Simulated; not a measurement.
# Timings for InGaBi2: PBE, HSE06 and more

The system is a crystal of composition InGaBi2. A run at the HSE06 level (4 atoms, 4×4×4 k mesh) finished in 4.4 min, on 2 threads of an Arm Neoverse V1.

Cell: 4 atoms, space group R3m, edges of 8.023 Å, angles of 33.7°, 35.34 Å³ per atom. Single points with forces, stress and bands on a path, run with an electronic-structure code. Settings: no spin polarisation. Hardware for each run: 2 threads of an Arm Neoverse V1.

| Method | Basis | k mesh | Gap (eV) | Pressure (GPa) | Largest force (eV/Å) | Wall time | Notes |
| --- | --- | --- | --- | --- | --- | --- | --- |
| PBE | PAW, 420 eV | 6×6×6 | none | 1.6 | 0.054 | 19 s | also fields on a grid |
| r²SCAN | PAW, 500 eV | 6×6×6 | none | 0.0 | 0.000 | 22 s | also fields on a grid |
| HSE06 | PAW, 420 eV | 4×4×4 | none | 0.1 | 0.095 | 4.4 min |  |

No ratio to PBE is drawn for r²SCAN or HSE06, since the runs differ in settings.

Starting cell: 4 atoms, space group R3m, edges of 8.151 Å, angles of 33.6°, 36.92 Å³ per atom. Relaxation of cell and atoms, computed with an electronic-structure code. Settings: plane waves to 500 eV with PAW; a 6×6×6 k mesh; no spin polarisation. r²SCAN took 79 s on 2 threads of an Arm Neoverse V1. Result: relaxed volume 35.34 Å³/atom, no gap.

The HSE06 run was launched with `dft run input.yaml --threads 2 --pin off --max-ram 2211MiB --backend cpu --events-out ev --progress --plain --runs-dir out`.

Each time is the wall time of a single run on a host shared with other jobs, which makes it rough. The program was a development build of December 2026, and later builds may differ in speed. Results belong to these settings; their convergence is not shown here.
